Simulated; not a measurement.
# The cost of calculations on Ca32O31

The system is a supercell of composition Ca32O31 with a charge of +1 per cell. A run at the HSE06 level (63 atoms, 1×1×1 shifted k mesh) took 23 s, on one NVIDIA GB200 GPU and 8 threads of an Arm Neoverse V2. Every run below took under five minutes.

Cell: 63 atoms, edges of 9.535 Å, angles of 90°, 13.76 Å³ per atom. Single points with forces, populations and analysis of states, computed with an electronic-structure code. Settings: a 1×1×1 shifted k mesh; spin-polarised; symmetry off.
- LDA (plane waves to 420 eV with PAW): 7.3 s on one NVIDIA H100 GPU and 2 threads of an AMD EPYC 7R13 (Zen 3); gap 0.99 eV, largest force 0.109 eV/Å, net moment 1.00 μB
- PBE (plane waves to 420 eV with PAW): 9.3 s on one NVIDIA H100 GPU and 2 threads of an AMD EPYC 7R13 (Zen 3); gap 1.43 eV, largest force 0.118 eV/Å, net moment 1.00 μB
- r²SCAN (plane waves to 500 eV with PAW): 14 s on one NVIDIA H100 GPU and 2 threads of an AMD EPYC 7R13 (Zen 3); gap 1.69 eV, largest force 0.075 eV/Å, net moment 1.00 μB
- HSE06 (plane waves to 420 eV with PAW): 23 s on one NVIDIA GB200 GPU and 8 threads of an Arm Neoverse V2; gap 2.25 eV, largest force 0.025 eV/Å, net moment 1.00 μB
- PBE0 (plane waves to 420 eV with PAW): 74 s on one NVIDIA H100 GPU and 2 threads of an AMD EPYC 7R13 (Zen 3); gap 3.00 eV, largest force 0.027 eV/Å, net moment 1.00 μB

No ratio to PBE is drawn for r²SCAN, HSE06 or PBE0, because of different hardware or settings or searches for a lower state. From PBE to HSE06 the gap goes from 1.43 to 2.25 eV.

The HSE06 run was launched with `dft run in.yaml --threads 8 --pin off --max-ram 118750MiB --runs-dir r --events-out ev --progress --plain --backend cuda --devices 0, --max-vram 170GiB`.

Each time is the wall time of a single run on a host shared with other jobs, which makes it rough. Other jobs may have used the GPU too. The times of the program are those of a development build of December 2026. With spin, its times can include a search for a lower state. Gaps lie between the cell's highest filled and lowest empty level on the k mesh. The results hold for the settings shown, and need not be converged.
